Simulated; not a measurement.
# The cost of calculations on GdPd2Al3

The system is a crystal of composition GdPd2Al3. A relaxation of cell and atoms at the r²SCAN level (6 atoms, 9×9×8 k mesh) needed 48 s, on 8 threads of an Arm Neoverse V2. Every run below took under a minute.

Starting cell: 6 atoms, space group P6/mmm, edges of 5.410, 5.410 and 4.208 Å, angles of 90°, 90° and 120°, 17.78 Å³ per atom. Relaxations of cell and atoms, run with an electronic-structure code. Further output: populations. Settings: a 9×9×8 k mesh; spin-polarised.

| Method | Basis | Relaxed volume (Å³/atom) | Gap (eV) | Net moment (μB) | Wall time | Hardware | Notes |
| --- | --- | --- | --- | --- | --- | --- | --- |
| PBE | PAW, 420 eV | 17.96 | none | 7.07 | 28 s | 8 threads, Arm Neoverse V1 | also fields on a grid |
| PBEsol | PAW, 420 eV | 17.36 | none | 7.05 | 37 s | 8 threads, Arm Neoverse V1 | also fields on a grid |
| r²SCAN | PAW, 500 eV | 17.64 | none | 7.13 | 48 s | 8 threads, Arm Neoverse V2 |  |

No ratio to PBE is drawn for r²SCAN, since the runs differ in hardware and settings.

The r²SCAN run was launched with `dft run input.yaml --threads 8 --pin off --max-ram 14336MiB --backend cpu --events-out ev --progress --plain --runs-dir out`.

Times are wall-clock times, each measured once on a host shared with other jobs, which makes it rough. The program was a development build of December 2026, and later builds may differ in speed. Some runs may not have reached the lowest state. Results belong to these settings; their convergence is not shown here.
